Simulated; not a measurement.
# Al47CN48: results and run times by method

The system is a supercell of composition Al47CN48 with a charge of −1 per cell. A run at the HSE06 level (96 atoms, 1×1×1 shifted k mesh) needed 21 s, on one NVIDIA GB300 GPU and 8 threads of an Arm Neoverse V2. Every run below took under a minute.

Cell: 96 atoms, edges of 9.341, 10.787 and 9.967 Å, angles of 90°, 10.46 Å³ per atom. Single point with forces, populations and analysis of states, run with an electronic-structure code. Settings: plane waves to 420 eV with PAW; a 1×1×1 shifted k mesh; no spin polarisation; symmetry off. HSE06 took 21 s on one NVIDIA GB300 GPU and 8 threads of an Arm Neoverse V2. Result: gap 3.76 eV, largest force 0.219 eV/Å.

Starting cell: 96 atoms, edges of 9.341, 10.787 and 9.967 Å, angles of 90°, 10.46 Å³ per atom. Its atoms' positions may differ from those above. Relaxation of the atoms, computed with an electronic-structure code. Further output: populations. Settings: plane waves to 420 eV with PAW; a 1×1×1 shifted k mesh; no spin polarisation; symmetry off. PBEsol took 39 s on one NVIDIA GB300 GPU and 8 threads of an Arm Neoverse V2. Result: gap 2.55 eV.

The HSE06 run was launched with `dft run in.yaml --threads 8 --pin off --max-ram 118750MiB --runs-dir r --events-out ev --progress --plain --backend cuda --devices 0,`.

Each time is the wall time of a single run on a shared host, where other jobs can slow it. Other jobs may have used the GPU too. The times of the program are those of a development build of December 2026. Gaps lie between the cell's highest filled and lowest empty level on the k mesh. The results hold for the settings shown, and need not be converged.
